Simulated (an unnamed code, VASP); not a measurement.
# CuSi23O47 at 3 levels of theory: results, times and hardware

The system is a supercell of composition CuSi23O47 with a charge of +1 per cell. A run at the HSE06 level (71 atoms, 1×1×1 k mesh) needed 16 min in VASP, on one NVIDIA H100 GPU and 4 MPI ranks on an AMD EPYC 7R13 (Zen 3).

Cell: 71 atoms, edges of 10.042, 10.042 and 11.019 Å, angles of 90°, 90° and 120°, 13.55 Å³ per atom. Single points with forces and stress, run with VASP 6.6.1. Settings: a 1×1×1 k mesh; no spin polarisation.

| Method | Basis | Largest force (eV/Å) | Wall time | Hardware | Notes |
| --- | --- | --- | --- | --- | --- |
| PBE | PAW (Cu, O, Si), 520 eV | 0.083 | 10 min | 1 MPI rank, Intel Xeon |  |
| r²SCAN | PAW (Cu, O, Si), 580 eV | 0.437 | 3.7 min | 1 × NVIDIA H100 + 1 MPI rank, AMD EPYC 7R13 (Zen 3) |  |
| HSE06 | PAW (Cu, O, Si), 520 eV | 0.621 | 16 min | 1 × NVIDIA H100 + 4 MPI ranks, AMD EPYC 7R13 (Zen 3) | PRECFOCK = Fast |

No ratio to PBE is drawn for r²SCAN or HSE06, since the runs differ in hardware and settings. The times of r²SCAN and HSE06 include a first step with PBE, which took 58 s and 4.6 min. A busy host probably lengthened the runs of r²SCAN and HSE06.

Cell: 71 atoms, edges of 10.042, 10.042 and 11.019 Å, angles of 90°, 90° and 120°, 13.55 Å³ per atom. Its atoms' positions may differ from those above. Single points with forces, computed with the unnamed code. Settings: a 1×1×1 k mesh; spin-polarised; total moment held. Hardware for each run: 8 threads of an AMD EPYC 7R43 (Zen 3).

| Method | Basis | Gap (eV) | Largest force (eV/Å) | Net moment (μB) | Notes |
| --- | --- | --- | --- | --- | --- |
| PBE | PAW (an earlier set), 420 eV | 0.83 | 0.019 | 2.00 | started from an earlier run |
| r²SCAN | PAW (an earlier set), 500 eV | 1.16 | 0.467 | 2.00 |  |
| HSE06 | PAW (an earlier set), 420 eV | 2.24 | 0.708 | 2.00 | started from an earlier run; also populations, field gradients and analysis of states |

No ratio to PBE is drawn for r²SCAN or HSE06, since the runs differ in settings. From PBE to HSE06 the gap goes from 0.83 to 2.24 eV.

Each step of the HSE06 (VASP) run was launched with `mpirun -np 4 vasp_gam > vasp.out`.

Times are wall-clock times, each measured once on a host shared with other jobs, which makes it rough. Other jobs may have used the GPU too. The unnamed code was a development build of December 2026. Gaps lie between the cell's highest filled and lowest empty level on the k mesh. The 1×1×1 mesh is coarse, and a denser one would cost more. The results hold for the settings shown, and need not be converged.
